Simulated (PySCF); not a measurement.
# C2H8GaO: results and run times by method

C2H8GaO (SMILES C[O][GaH2-][CH3]) has 12 atoms, and is taken here with a charge of −1 and with spin multiplicity 1. A run at the ωB97X-D3(BJ)/ma-def2-TZVP level (205 basis functions) finished in 11 s in PySCF, on 1 thread of an Arm Neoverse V2.

Neighbour distances include: Ga–O 1.91 Å, Ga–C 2.03 Å, C–O 1.37 Å, Ga–H 1.61 to 1.63 Å. Single points, computed with PySCF 2.14.0 (with in-house routines). Settings: density fitting. Each run used 1 thread of an Arm Neoverse V2.

| Method | Basis | Energy (hartree) | HOMO–LUMO gap (eV) | Wall time |
| --- | --- | --- | --- | --- |
| LC-ωPBE | def2-SVP (114 functions) | −2080.44721 | 12.25 | 7.4 s |
| ωB97X-D3(BJ) | ma-def2-TZVP (205 functions) | −2081.24757 | 8.23 | 11 s |

No cost ratio is given, since the runs differ in settings.

Each time is the wall time of a single run on a host shared with other jobs, which makes it rough. Results belong to these settings; their convergence is not shown here.
